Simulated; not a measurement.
The cost of calculations on CAlBCl

CAlBCl (SMILES B#[C][Al+][Cl]) has 4 atoms, and is taken here with a charge of +1 and with spin multiplicity 3, which need not be its ground state. A run at the CCSD(T)/def2-TZVPP level (146 basis functions) took 20 s, on 1 thread of an Arm Neoverse V2. Every run below took under a minute.

Neighbour distances: Al–Cl 2.02 Å, Al–C 1.83 Å, B–C 1.40 Å. Single point, run with an electronic-structure code. Settings: def2-TZVPP (146 functions); unrestricted. CCSD(T) (12 frozen orbitals) took 20 s on 1 thread of an Arm Neoverse V2. Result: energy −764.12221 hartree, correlation energy −0.45989 hartree.

Another geometry was used too. Neighbour distances: Al–Cl 1.98 Å, Al–C 1.88 Å, B–C 1.32 Å. Single point, run with an electronic-structure code. Settings: def2-SVP (64 functions); unrestricted; no search from other starts. r²SCAN-D4 took 7.5 s on 1 thread of an Arm Neoverse V2. Result: energy −764.79557 hartree.

The CCSD(T)/def2-TZVPP run was launched with:
    dft run input.yaml --threads 1 --pin off --max-ram 2610MiB --events-out events.jsonl --progress --plain --runs-dir runs

Each time is the wall time of a single run on a host shared with other jobs, which makes it rough. The program was a development build of December 2026, and later builds may differ in speed. Unless noted, its times include a search for a lower state from other starts. The results hold for the settings shown, and need not be converged.
